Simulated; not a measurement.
# What r²SCAN and CCSD(T) cost for GeN2H2

GeN2H2 (SMILES [NH]1[NH+]=[Ge-]1) has 5 atoms, and is taken here as neutral and with spin multiplicity 1. A run at the CCSD(T)/def2-TZVPP level (138 basis functions) took 15 s, on 2 threads of an Intel Xeon Platinum 8259CL (Cascade Lake). Every run below took under a minute.

Neighbour distances: Ge–N 1.84 Å, N–N 1.49 Å, N–H 1.02 Å. Single points, run with an electronic-structure code. Each run used 2 threads of an Intel Xeon Platinum 8259CL (Cascade Lake).

| Method | Basis | Energy (hartree) | HOMO–LUMO gap (eV) | Wall time | Notes |
| --- | --- | --- | --- | --- | --- |
| r²SCAN-D4 | def2-SVP (70 functions) | −2187.21915 | 2.51 | 1.1 s | no search from other starts |
| HF | STO-3G (30 functions) | −2160.31887 | – | 0.16 s |  |

No cost ratio is given, since the runs differ in settings.

Another geometry was used too. Neighbour distances: Ge–N 1.87 Å, N–N 1.49 Å, N–H 1.02 Å. Single point, run with an electronic-structure code. Settings: def2-TZVPP (138 functions). CCSD(T) (11 frozen orbitals) took 15 s on 2 threads of an Intel Xeon Platinum 8259CL (Cascade Lake). Result: energy −2186.07713 hartree, correlation energy −0.68668 hartree.

The CCSD(T)/def2-TZVPP run was launched with `dft run input.yaml --threads 2 --pin off --max-ram 4350MiB --events-out events.jsonl --progress --plain --runs-dir runs`.

Times are wall-clock times, each measured once on a shared host, where other jobs can slow it. The program was a development build of December 2026, and later builds may differ in speed. Unless noted, its times include a search for a lower state from other starts. The results hold for the settings shown, and need not be converged.
